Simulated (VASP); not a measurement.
# Timings for OsTe: PBE and r²SCAN

The system is a crystal of composition OsTe. A run at the r²SCAN level (2 atoms, 10×10×10 k mesh) took 2.3 min in VASP, with 1 MPI rank on an Intel Xeon 6975P-C (Granite Rapids). Every run below took under five minutes.

Cell: 2 atoms, space group Fm-3m, edges of 3.865 Å, angles of 60°, 20.42 Å³ per atom. Single points with populations, computed with VASP 6.6.1. Settings: plane waves to 520 eV with PAW (Os, Te); a 10×10×10 k mesh; spin-polarised. Each run used 1 MPI rank on an Intel Xeon 6975P-C (Granite Rapids).

| Method | Gap (eV) | Pressure (GPa) | Wall time |
| --- | --- | --- | --- |
| PBE | none | 0.0 | 44 s |
| r²SCAN | none | −2.4 | 2.3 min |

No ratio is drawn from the two times, because of possibly different loads on the hosts. The time of r²SCAN includes a first step with PBE, which took 32 s. A busy host probably lengthened the runs of PBE and r²SCAN.

Each step of the r²SCAN run was launched with `mpirun -np 1 vasp_std > vasp.out`.

Each time is the wall time of a single run on a host shared with other jobs, which makes it rough. The results hold for the settings shown, and need not be converged.
